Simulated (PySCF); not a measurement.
# What OPBE and PBE0 cost for C2H2F3SSe

C2H2F3SSe (SMILES FC(F)(F)SC[Se-]) has 9 atoms, and is taken here with a charge of −1 and with spin multiplicity 1. An NMR calculation at the PBE0/pcSseg-1 level (160 basis functions) finished in 19 s in PySCF, on 1 thread of an Intel Xeon 6975P-C (Granite Rapids). Every run below took under a minute.

Neighbour distances: C–Se 1.92 Å, C–S 1.81 to 1.84 Å, C–F 1.33 to 1.35 Å, C–H 1.09 Å. NMR calculations with field gradients and a triplet excitation, run with PySCF 2.14.0 (with in-house routines). Settings: density fitting. Hardware for each run: 1 thread of an Intel Xeon 6975P-C (Granite Rapids).
- OPBE (3-21G, 84 functions; continuum solvent, dimethylsulfoxide): 5.7 s; mean C shielding 123.2 ppm, mean H shielding 29.06 ppm, HOMO–LUMO gap 3.57 eV
- PBE0 (pcSseg-1, 160 functions; also fields on a grid): 19 s; mean C shielding 88.1 ppm, mean H shielding 26.37 ppm, HOMO–LUMO gap 4.40 eV

No cost ratio is given, since the runs differ in settings.

Each time is the wall time of a single run on a host shared with other jobs, which makes it rough. Results belong to these settings; their convergence is not shown here.
